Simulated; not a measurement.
# What PBE and PBE0 cost for CF5MoNO

CF5MoNO has 9 atoms, and is taken here as neutral and with spin multiplicity 3, which need not be its ground state. A run at the PBE0-D4/def2-TZVP level (288 basis functions) finished in 25 s, on one NVIDIA H100 GPU and 2 threads of an AMD EPYC 7R13 (Zen 3).

Neighbour distances: Mo–F 1.85 Å, Mo–N 1.93 Å, C–O 1.17 Å, C–N 1.22 Å. Single points, computed with an electronic-structure code. Settings: def2-TZVP (288 functions); unrestricted; no search from other starts; core potential. Each run used one NVIDIA H100 GPU and 2 threads of an AMD EPYC 7R13 (Zen 3).
- PBE-D4 (started from an earlier run): 12 s; energy −735.33582 hartree
- r²SCAN-D4 (started from an earlier run): 15 s; energy −735.69201 hartree
- PBE0-D4: 25 s; energy −735.22968 hartree

No ratio to PBE-D4 is drawn for r²SCAN-D4 or PBE0-D4, because of different settings or a start from an earlier run.

The PBE0-D4 run was launched with `dft run in.yaml --threads 2 --pin off --events-out ev --progress --plain --max-ram 32768MiB --backend cuda --devices 0, --max-vram 18GiB`.

Each time is the wall time of a single run on a host shared with other jobs, which makes it rough. Other jobs may have used the GPU too. The times of the program are those of a development build of December 2026. The results hold for the settings shown, and need not be converged.
